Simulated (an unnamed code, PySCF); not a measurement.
Timings for CH6OSi: PBE, CCSD(T) and more

CH6OSi has 9 atoms, and is taken here as neutral and with spin multiplicity 1. A run at the CCSD(T)/def2-TZVPP level (188 basis functions) finished in 30 s in the unnamed code, on 4 threads of an Intel Xeon at 2.5 GHz.

Neighbour distances include: Si–O 1.65 Å, Si–C 1.86 Å, Si–H 1.48 to 1.49 Å, O–H 0.96 Å. The geometry need not be a minimum. Single points, computed with the unnamed code. Hardware for each run: 4 threads of an Intel Xeon at 2.5 GHz.

Method     Basis                       Energy (hartree)  Correlation energy (hartree)  HOMO–LUMO gap (eV)  Wall time  Notes
BLYP-D4    def2-TZVPP (188 functions)  −406.50823        –                             –                   2.1 s
PBE-D4     def2-TZVPP (188 functions)  −406.25083        –                             –                   2.0 s
B97M-V     def2-TZVPP (188 functions)  −406.44768        –                             –                   6.5 s
r²SCAN-D4  def2-TZVPP (188 functions)  −406.45449        –                             –                   3.4 s
B3LYP-D4   def2-TZVPP (188 functions)  −406.58189        –                             –                   2.7 s
PBE0-D4    def2-TZVPP (188 functions)  −406.29126        –                             8.90                2.6 s
ωB97M-V    def2-TZVPP (188 functions)  −406.46643        –                             –                   7.0 s
PBE-QIDH   def2-TZVPP (188 functions)  −406.19089        –                             –                   5.5 s      7 frozen orbitals
MP2        def2-QZVPP (364 functions)  −405.88319        −0.59222                      –                   17 s       7 frozen orbitals
RPA@PBE    def2-TZVPP (188 functions)  −406.17089        −0.93211                      –                   4.5 s      7 frozen orbitals
CCSD(T)    def2-TZVPP (188 functions)  −405.88085        −0.60513                      –                   30 s       7 frozen orbitals

With matching settings and hardware, PBE-QIDH/def2-TZVPP took about 2.7 times as long as PBE-D4/def2-TZVPP, RPA@PBE/def2-TZVPP about 2.2 times and CCSD(T)/def2-TZVPP about 15 times. No ratio to PBE-D4/def2-TZVPP is drawn for MP2/def2-QZVPP, since the runs differ in settings.

Another geometry was used too. Neighbour distances include: Si–O 1.67 Å, Si–C 1.87 Å, Si–H 1.49 to 1.50 Å, O–H 0.96 Å. NMR calculations, run with PySCF 2.14.0 (with in-house routines). Settings: pcSseg-2 (199 functions); density fitting. Each run used 1 thread of an Arm Neoverse V1.

Method  Mean C shielding (ppm)  Mean H shielding (ppm)  HOMO–LUMO gap (eV)
PBE     178.3                   29.22                   6.34
PBE0    183.3                   29.34                   8.62

The CCSD(T)/def2-TZVPP run was launched with:
    dft run in.yaml --threads 4 --pin off --events-out ev --progress --plain --max-ram 9574MiB

Each time is the wall time of a single run on a shared host, where other jobs can slow it. The unnamed code was a development build of December 2026, and later builds may differ in speed. Unless noted, its times include a search for a lower state from other starts. Results belong to these settings; their convergence is not shown here.
